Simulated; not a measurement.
# Si128C at 2 levels of theory: results, times and hardware

The system is a supercell of composition Si128C with a charge of +1 per cell. A run at the r²SCAN level (129 atoms, 1×1×1 shifted k mesh) finished in 42 s, on one NVIDIA H100 GPU and 4 threads of an AMD EPYC 7R13 (Zen 3).

Cell: 129 atoms, edges of 15.366 Å, angles of 60°, 19.89 Å³ per atom. Single point with forces, populations and analysis of states, computed with an electronic-structure code. Settings: plane waves to 500 eV with PAW; a 1×1×1 shifted k mesh; spin-polarised; symmetry off. r²SCAN took 42 s on one NVIDIA H100 GPU and 4 threads of an AMD EPYC 7R13 (Zen 3). Result: gap 0.07 eV, largest force 0.394 eV/Å, net moment 0.93 μB.

Starting cell: 129 atoms, edges of 15.366 Å, angles of 60°, 19.89 Å³ per atom. Its atoms' positions may differ from those above. Relaxation of the atoms, computed with an electronic-structure code. Further output: populations. Settings: plane waves to 420 eV with PAW; a 1×1×1 shifted k mesh; spin-polarised; symmetry off. PBEsol took 15 s on one NVIDIA GB200 GPU and 8 threads of an Arm Neoverse V2. Result: no gap.

The r²SCAN run was launched with `dft run in.yaml --threads 4 --pin off --max-ram 42750MiB --runs-dir r --events-out ev --progress --plain --backend cuda --devices 0, --max-vram 37GiB`.

Times are wall-clock times, each measured once on a host shared with other jobs, which makes it rough. Other jobs may have used the GPU too. The times of the program are those of a development build of December 2026. With spin, its times can include a search for a lower state. Gaps lie between the cell's highest filled and lowest empty level on the k mesh. The 1×1×1 mesh is coarse, and a denser one would cost more. Some runs may not have reached the lowest state. The results hold for the settings shown, and need not be converged.
